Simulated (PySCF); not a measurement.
C4H7O at 3 levels of theory: results, times and hardware

C4H7O (SMILES CCC=C[O-]) has 12 atoms, and is taken here with a charge of −1 and with spin multiplicity 1. A run at the PBE0-D3(BJ)/ma-def2-TZVP level (217 basis functions) took 10 s in PySCF, on 1 thread of an Arm Neoverse V1. Every run below took under a minute.

Neighbour distances: C–O 1.26 Å, C–C 1.39 to 1.53 Å, C–H 1.10 to 1.14 Å. Single points, computed with PySCF 2.14.0 (with in-house routines). Settings: ma-def2-TZVP (217 functions); density fitting. Hardware for each run: 1 thread of an Arm Neoverse V1.

Method       Energy (hartree)  HOMO–LUMO gap (eV)  Wall time
OPBE         −231.84814        1.37                24 s
M06-L        −231.91346        1.78                43 s
PBE0-D3(BJ)  −231.68392        2.88                10 s

No ratio to OPBE is drawn for M06-L or PBE0-D3(BJ), because of different settings or possibly different loads on the hosts. The highest filled level lies above zero in at least one run, where the extra charge is then held only by the finite basis.

Times are wall-clock times, each measured once on a shared host, where other jobs can slow it. Results belong to these settings; their convergence is not shown here.
